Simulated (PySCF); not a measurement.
# The cost of calculations on C5H6F4O

C5H6F4O (SMILES FC1COCC1C(F)(F)F) has 16 atoms, and is taken here as neutral and with spin multiplicity 1. An NMR calculation at the PBE0/pcSseg-1 level (200 basis functions) finished in 46 s in PySCF, on 1 thread of an AMD EPYC. Every run below took under five minutes.

Neighbour distances: C–F 1.33 to 1.38 Å, C–O 1.40 to 1.41 Å, C–C 1.51 to 1.53 Å, C–H 1.10 to 1.11 Å. NMR calculations, computed with PySCF 2.14.0 (with in-house routines). Settings: pcSseg-1 (200 functions); density fitting. Hardware for each run: 1 thread of an AMD EPYC.

| Method | Mean C shielding (ppm) | Mean H shielding (ppm) | HOMO–LUMO gap (eV) | Wall time | Notes |
| --- | --- | --- | --- | --- | --- |
| PBE0 | 99.8 | 27.07 | 9.31 | 46 s | continuum solvent, dichloromethane |
| WP04 | 84.7 | 27.44 | 8.67 | 78 s | continuum solvent, chloroform; also field gradients |

No cost ratio is given, since the runs differ in settings.

Times are wall-clock times, each measured once on a host shared with other jobs, which makes it rough. The results hold for the settings shown, and need not be converged.
